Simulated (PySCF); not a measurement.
# Timings for C7H7O2: B97-D, PBE0 and more

C7H7O2 (SMILES [O-]c1occc1C1CC1) has 16 atoms, and is taken here with a charge of −1 and with spin multiplicity 1. An NMR calculation at the PBE0/pcSseg-1 level (188 basis functions) needed 32 s in PySCF, on 1 thread of an Arm Neoverse V2. Every run below took under five minutes.

Neighbour distances: C–O 1.24 to 1.40 Å, C–C 1.36 to 1.51 Å, C–H 1.07 to 1.08 Å. NMR calculations, computed with PySCF 2.14.0 (with in-house routines). Settings: density fitting. Each run used 1 thread of an Arm Neoverse V2.

| Method | Basis | Mean C shielding (ppm) | Mean H shielding (ppm) | HOMO–LUMO gap (eV) | Wall time | Notes |
| --- | --- | --- | --- | --- | --- | --- |
| B97-D | pcSseg-1 (188 functions) | 110.3 | 29.63 | 3.76 | 23 s | continuum solvent, dimethylsulfoxide |
| PW91 | def2-SVPD (242 functions) | 123.1 | 29.72 | 2.14 | 63 s | also field gradients and a triplet excitation |
| PBE0 | pcSseg-1 (188 functions) | 114.0 | 29.82 | 4.68 | 32 s | also field gradients and a triplet excitation |

No ratio to B97-D/pcSseg-1 is drawn for PBE0/pcSseg-1, since the runs differ in settings.

Times are wall-clock times, each measured once on a shared host, where other jobs can slow it. The results hold for the settings shown, and need not be converged.
